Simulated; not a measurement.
# SnH2OCl: results and run times by method

SnH2OCl has 5 atoms, and is taken here with a charge of −1 and with spin multiplicity 1. A run at the CCSD(T)/def2-TZVPPD level (181 basis functions) needed 24 s, on 2 threads of an Arm Neoverse V2. Every run below took under a minute.

Neighbour distances: Sn–Cl 2.46 Å, Sn–O 1.86 Å, Sn–H 1.74 Å. Single points, computed with an electronic-structure code. Settings: def2-TZVPPD (181 functions); core potential. Hardware for each run: 2 threads of an Arm Neoverse V2.
- PBE-D4: 1.8 s; energy −750.78996 hartree
- r²SCAN-D4: 3.5 s; energy −751.06866 hartree
- B3LYP-D4: 2.7 s; energy −751.15268 hartree
- PBE0-D4: 2.4 s; energy −750.82530 hartree, HOMO–LUMO gap 5.34 eV
- ωB97M-V: 8.0 s; energy −750.95434 hartree
- CCSD(T) (10 frozen orbitals): 24 s; energy −749.79960 hartree, correlation energy −0.83198 hartree

With matching settings and hardware, r²SCAN-D4 took about 2.0 times as long as PBE-D4, ωB97M-V about 4.6 times and CCSD(T) about 14 times.

The CCSD(T) run was launched with `dft run in.yaml --threads 2 --pin off --events-out ev --progress --plain --max-ram 4352MiB`.

Times are wall-clock times, each measured once on a shared host, where other jobs can slow it. The program was a development build of December 2026, and later builds may differ in speed. Unless noted, its times include a search for a lower state from other starts. The results hold for the settings shown, and need not be converged.
